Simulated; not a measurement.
What PBE and CCSDT(Q) cost for SiN2H

SiN2H has 4 atoms, and is taken here as neutral and with spin multiplicity 2. A run at the CCSDT(Q)/cc-pVTZ level (108 basis functions) took 98 s, on one NVIDIA H100 GPU and 2 threads of an AMD EPYC 7R13 (Zen 3). Every run below took under five minutes.

Neighbour distances: Si–N 1.57 to 1.63 Å, N–H 1.01 Å. Single points, run with an electronic-structure code.

Method               Basis                    Energy (hartree)  Correlation energy (hartree)  Dipole (D)  Wall time  Hardware                                            Notes
PBE                  cc-pVTZ (108 functions)  −399.24181        –                             –           6.5 s      1 × NVIDIA H100 + 2 threads, AMD EPYC 7R13 (Zen 3)  unrestricted
r²SCAN               cc-pVTZ (108 functions)  −399.42703        –                             2.59        6.0 s      1 × NVIDIA H100 + 2 threads, AMD EPYC 7R13 (Zen 3)  unrestricted; also forces
HF                   cc-pVTZ (108 functions)  −398.32749        –                             –           10 s       1 thread, AMD EPYC 7R13 (Zen 3)                     unrestricted
B3LYP                cc-pVTZ (108 functions)  −399.52726        –                             –           2.3 s      1 × NVIDIA H100 + 2 threads, AMD EPYC 7R13 (Zen 3)  unrestricted
CAM-B3LYP            cc-pVTZ (108 functions)  −399.46015        –                             –           3.0 s      1 × NVIDIA H100 + 2 threads, AMD EPYC 7R13 (Zen 3)  unrestricted
PBE0                 cc-pVTZ (108 functions)  −399.25403        –                             2.52        3.4 s      1 × NVIDIA H100 + 2 threads, AMD EPYC 7R13 (Zen 3)  unrestricted; also forces
B2PLYP               cc-pVTZ (108 functions)  −399.31035        –                             –           2.9 s      1 × NVIDIA H100 + 2 threads, AMD EPYC 7R13 (Zen 3)  7 frozen orbitals; unrestricted
MP2                  cc-pVDZ (51 functions)   −398.65938        −0.39537                      –           4.1 s      1 thread, Arm Neoverse V2                           7 frozen orbitals; restricted open-shell; also forces
RPA@PBE              cc-pVTZ (108 functions)  −399.07451        −0.80230                      –           7.5 s      1 × NVIDIA H100 + 2 threads, AMD EPYC 7R13 (Zen 3)  7 frozen orbitals; unrestricted
FIC-NEVPT4(SD)(5,6)  STO-3G (20 functions)    −393.65509        –                             –           1.2 s      1 thread, Arm Neoverse V2                           frozen core; restricted open-shell
CCSD(T)              cc-pVTZ (108 functions)  −398.85134        −0.52384                      –           10 s       1 × NVIDIA H100 + 2 threads, AMD EPYC 7R13 (Zen 3)  7 frozen orbitals; unrestricted; also forces
CCSDT(Q)             cc-pVTZ (108 functions)  −398.85619        −0.52869                      –           98 s       1 × NVIDIA H100 + 2 threads, AMD EPYC 7R13 (Zen 3)  7 frozen orbitals; unrestricted

No ratio to PBE/cc-pVTZ is drawn for the higher levels, because of different hardware or settings or searches for a lower state. CCSDT(Q)/cc-pVTZ lies 4.85 millihartree below CCSD(T)/cc-pVTZ.

The CCSDT(Q)/cc-pVTZ run was launched with:
    dft run in.yaml --threads 2 --pin off --events-out ev --progress --plain --max-ram 15360MiB --backend cuda --devices 0, --max-vram 18GiB

Times are wall-clock times, each measured once on a shared host, where other jobs can slow it. Other jobs may have used the GPU too. The program was a development build of December 2026, and later builds may differ in speed. Unless noted, its times include a search for a lower state from other starts. Results belong to these settings; their convergence is not shown here.
